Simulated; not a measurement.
# What BLYP and CCSD(T) cost for CH6GaSi

CH6GaSi (SMILES [CH3][Ga][SiH3]) has 9 atoms, and is taken here as neutral and with spin multiplicity 2. A run at the CCSD(T)/def2-TZVPP level (205 basis functions) took 2.0 min, on 4 threads of an Intel Xeon Platinum 8175M (Skylake). Every run below took under five minutes.

Neighbour distances: Ga–Si 2.45 Å, Ga–C 1.99 Å, Si–H 1.49 Å, C–H 1.09 Å. Single points, run with an electronic-structure code. Settings: unrestricted. Each run used 4 threads of an Intel Xeon Platinum 8175M (Skylake).

| Method | Basis | Energy (hartree) | Correlation energy (hartree) | Dipole (D) | Wall time | Notes |
| --- | --- | --- | --- | --- | --- | --- |
| BLYP-D4 | def2-TZVPP (205 functions) | −2256.09388 | – | – | 2.4 s |  |
| revPBE-D4 | def2-TZVPP (205 functions) | −2255.85049 | – | – | 2.3 s |  |
| B97M-V | def2-TZVPP (205 functions) | −2255.59854 | – | – | 7.5 s |  |
| r²SCAN-D4 | def2-TZVPP (205 functions) | −2255.98031 | – | 1.08 | 4.9 s | also forces |
| HSE06-D4 | def2-TZVPP (205 functions) | −2255.60990 | – | – | 3.8 s |  |
| PBE0-D4 | def2-TZVPP (205 functions) | −2255.62031 | – | – | 3.6 s |  |
| ωB97X-V | def2-TZVPP (205 functions) | −2255.80427 | – | – | 11 s |  |
| B2PLYP | def2-TZVPP (205 functions) | −2255.51172 | – | – | 6.5 s | 15 frozen orbitals |
| MP2 | def2-QZVPP (396 functions) | −2254.36980 | −0.78231 | – | 26 s | 15 frozen orbitals |
| RPA@PBE | def2-TZVPP (205 functions) | −2254.39057 | −0.91052 | – | 4.4 s | 15 frozen orbitals |
| CCSD(T) | def2-TZVPP (205 functions) | −2254.11201 | −0.57555 | – | 2.0 min | 15 frozen orbitals |

No ratio to BLYP-D4/def2-TZVPP is drawn for the higher levels, because of different settings or searches for a lower state.

The CCSD(T)/def2-TZVPP run was launched with `dft run in.yaml --threads 4 --pin off --events-out ev --progress --plain --max-ram 10444MiB`.

Each time is the wall time of a single run on a shared host, where other jobs can slow it. The times of the program are those of a development build of December 2026. Unless noted, its times include a search for a lower state from other starts. The results hold for the settings shown, and need not be converged.
